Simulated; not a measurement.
# C9H21NO: results and run times by method

C9H21NO has 32 atoms, and is taken here as neutral and with spin multiplicity 3, which need not be its ground state. A run at the PBE0-D4/def2-TZVP level (467 basis functions) finished in 1.7 min, on 4 threads of an Arm Neoverse V2. Every run below took under five minutes.

Neighbour distances: C–N 1.48 to 1.52 Å, C–C 1.51 to 1.53 Å, O–H 0.96 to 1.05 Å, C–H 1.10 to 1.12 Å. No bond of normal length joins C9H19N and H2O, which come within 1.69 Å. Single points, run with an electronic-structure code. Settings: def2-TZVP (467 functions); unrestricted; no search from other starts. Hardware for each run: 4 threads of an Arm Neoverse V2.

| Method | Energy (hartree) | Wall time | Notes |
| --- | --- | --- | --- |
| PBE-D4 | −484.89540 | 28 s | started from an earlier run |
| PBE0-D4 | −484.94872 | 1.7 min |  |

No cost ratio is given, since the runs differ in settings.

The PBE0-D4 run was launched with `dft run in.yaml --threads 4 --pin off --events-out ev --progress --plain --max-ram 6963MiB`.

Each time is the wall time of a single run on a shared host, where other jobs can slow it. The times of the program are those of a development build of December 2026. Results belong to these settings; their convergence is not shown here.
